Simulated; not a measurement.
# C2H4B2N2: results and run times by method

C2H4B2N2 has 10 atoms, and is taken here as neutral and with spin multiplicity 1. A run at the B2PLYP/cc-pVTZ level (236 basis functions) took 14 s, on 1 thread of an Intel Xeon at 2.7 GHz. Every run below took under a minute.

Neighbour distances: C–N 1.15 to 1.16 Å, B–N 1.44 Å, B–C 1.49 to 1.56 Å, B–H 1.17 to 1.19 Å. Single points, computed with an electronic-structure code. Settings: cc-pVTZ (236 functions). Each one ran with 1 thread of an Intel Xeon at 2.7 GHz.
- r²SCAN: 8.4 s; energy −237.71014 hartree
- HSE06: 9.0 s; energy −237.53600 hartree
- B2PLYP (6 frozen orbitals): 14 s; energy −237.65863 hartree

On like hardware and at like settings, HSE06 took about 1.1 times as long as r²SCAN, and B2PLYP about 1.7 times.

The B2PLYP run was launched with `dft run in.yaml --threads 1 --pin off --max-ram 2610MiB --events-out events.jsonl --progress --plain --runs-dir runs`.

Each time is the wall time of a single run on a host shared with other jobs, which makes it rough. The program was a development build of December 2026, and later builds may differ in speed. Unless noted, its times include a search for a lower state from other starts. The results hold for the settings shown, and need not be converged.
